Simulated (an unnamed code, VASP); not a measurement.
# SrHfCl6: results and run times by method

The system is a crystal of composition SrHfCl6. A relaxation of cell and atoms at the r²SCAN+rVV10 level (8 atoms, 4×6×4 k mesh) needed 2.6 min in the unnamed code, on 4 threads of an Arm Neoverse V1.

Starting cell: 8 atoms, space group R-3, edges of 6.549, 6.553 and 7.149 Å, angles of 62.8°, 90° and 60°, 28.18 Å³ per atom. Relaxation of cell and atoms, run with the unnamed code. Settings: plane waves to 500 eV with PAW; a 4×6×4 k mesh; no spin polarisation. r²SCAN+rVV10 took 2.6 min on 4 threads of an Arm Neoverse V1. Result: relaxed volume 27.71 Å³/atom, gap 4.56 eV.

The cell is the same as at the start above. Single point with forces and stress, run with VASP 6.6.1. Settings: plane waves to 520 eV with PAW (Cl, Hf_pv, Sr_sv); a 4×4×4 k mesh; no spin polarisation; PBEsol. Result: gap 4.08 eV, pressure −0.2 GPa, largest force 0.083 eV/Å.

The r²SCAN+rVV10 run was launched with `dft run input.yaml --threads 4 --pin off --max-ram 4608MiB --backend cpu --events-out ev --progress --plain --runs-dir out`.

Times are wall-clock times, each measured once on a host shared with other jobs, which makes it rough. The unnamed code was a development build of December 2026, and later builds may differ in speed. Gaps are read on the k mesh, which can miss the band edges. The results hold for the settings shown, and need not be converged.
